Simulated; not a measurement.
# The cost of calculations on C3H3FN2Se

C3H3FN2Se (SMILES Cc1nn[se]c1F) has 10 atoms, and is taken here as neutral and with spin multiplicity 1. A run at the r²SCAN-D4/def2-SVP level (131 basis functions) took 2.5 s, on 4 threads of an Arm Neoverse V1.

Neighbour distances include: N–Se 1.85 Å, C–Se 1.85 Å, C–F 1.33 Å, N–N 1.24 Å. Single points, computed with an electronic-structure code. Hardware for each run: 4 threads of an Arm Neoverse V1.
- r²SCAN-D4 (def2-SVP, 131 functions; no search from other starts): 2.5 s; energy −2726.25433 hartree
- HF (STO-3G, 51 functions): 0.26 s; energy −2692.97585 hartree

No cost ratio is given, since the runs differ in settings.

The r²SCAN-D4/def2-SVP run was launched with `dft run input.yaml --threads 4 --pin off --max-ram 7830MiB --events-out events.jsonl --progress --plain --runs-dir runs`.

Each time is the wall time of a single run on a host shared with other jobs, which makes it rough. The times of the program are those of a development build of December 2026. Unless noted, its times include a search for a lower state from other starts. The results hold for the settings shown, and need not be converged.
